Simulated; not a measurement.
The cost of calculations on GaGeNH5F

GaGeNH5F (SMILES [NH2][Ga]([F])[GeH3]) has 9 atoms, and is taken here as neutral and with spin multiplicity 1. A run at the CCSD(T)/def2-TZVPP level (228 basis functions) finished in 2.6 min, on 4 threads of an Arm Neoverse V2. Every run below took under five minutes.

Neighbour distances include: Ga–Ge 2.42 Å, Ga–F 1.77 Å, Ga–N 1.80 Å, Ge–H 1.54 Å. Single points, run with an electronic-structure code. Each run used 4 threads of an Arm Neoverse V2.

Method     Basis                       Energy (hartree)  Correlation energy (hartree)  HOMO–LUMO gap (eV)  Dipole (D)  Wall time  Notes
LDA        def2-TZVPP (228 functions)  −4152.30528       –                             4.61                –           1.0 s
BLYP-D4    def2-TZVPP (228 functions)  −4159.71413       –                             4.59                –           1.6 s
B97M-V     def2-TZVPP (228 functions)  −4158.80386       –                             4.99                –           7.5 s
r²SCAN-D4  def2-TZVPP (228 functions)  −4159.51835       –                             5.10                2.66        3.5 s      also forces
HSE06-D4   def2-TZVPP (228 functions)  −4158.92770       –                             5.97                –           2.8 s
PBE0-D4    def2-TZVPP (228 functions)  −4158.93528       –                             6.75                –           2.7 s
ωB97X-V    def2-TZVPP (228 functions)  −4159.18864       –                             11.16               –           7.0 s
B2PLYP     def2-TZVPP (228 functions)  −4158.77753       –                             –                   –           4.5 s      20 frozen orbitals
MP2        def2-QZVPP (442 functions)  −4157.16206       −1.50852                      –                   –           17 s       20 frozen orbitals
RPA@PBE    def2-TZVPP (228 functions)  −4156.96757       −1.48868                      –                   –           5.0 s      20 frozen orbitals
CCSD(T)    def2-TZVPP (228 functions)  −4156.56884       −1.00577                      –                   –           2.6 min    20 frozen orbitals

At the same numerical settings on the same kind of machine, B2PLYP/def2-TZVPP took about 4.5 times as long as LDA/def2-TZVPP, RPA@PBE/def2-TZVPP about 5.0 times and CCSD(T)/def2-TZVPP about 150 times. No ratio to LDA/def2-TZVPP is drawn for r²SCAN-D4/def2-TZVPP or MP2/def2-QZVPP, since the runs differ in settings.

The CCSD(T)/def2-TZVPP run was launched with:
    dft run in.yaml --threads 4 --pin off --events-out ev --progress --plain --max-ram 10444MiB

Times are wall-clock times, each measured once on a host shared with other jobs, which makes it rough. The times of the program are those of a development build of December 2026. Unless noted, its times include a search for a lower state from other starts. The results hold for the settings shown, and need not be converged.
